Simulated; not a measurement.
# What r²SCAN and HSE06 cost for Ga26As26Cl

The system is a supercell of composition Ga26As26Cl. A run at the HSE06 level (53 atoms, 1×1×1 shifted k mesh) finished in 2.3 min, on one NVIDIA H100 GPU and 2 threads of an AMD EPYC 7R13 (Zen 3), building on an earlier run. Every run below took under five minutes.

Cell: 53 atoms, edges of 12.017 Å, angles of 60°, 23.15 Å³ per atom. Single points with forces, computed with an electronic-structure code. Settings: spin-polarised; total moment held. Each one ran with one NVIDIA H100 GPU and 2 threads of an AMD EPYC 7R13 (Zen 3).
- r²SCAN (plane waves to 500 eV with PAW (an earlier set); 2×2×2 shifted mesh): 19 s; no gap, largest force 0.392 eV/Å, net moment 1.00 μB
- HSE06 (plane waves to 420 eV with PAW (an earlier set); 1×1×1 shifted mesh; started from an earlier run; also populations, field gradients and analysis of states): 2.3 min; largest force 0.708 eV/Å

No ratio is drawn from the two times, since the runs differ in settings. At one k point in this cell, the results of HSE06 may be off.

Each time is the wall time of a single run on a shared host, where other jobs can slow it. Other jobs may have used the GPU too. The program was a development build of December 2026, and later builds may differ in speed. With spin, its times can include a search for a lower state. Results belong to these settings; their convergence is not shown here.
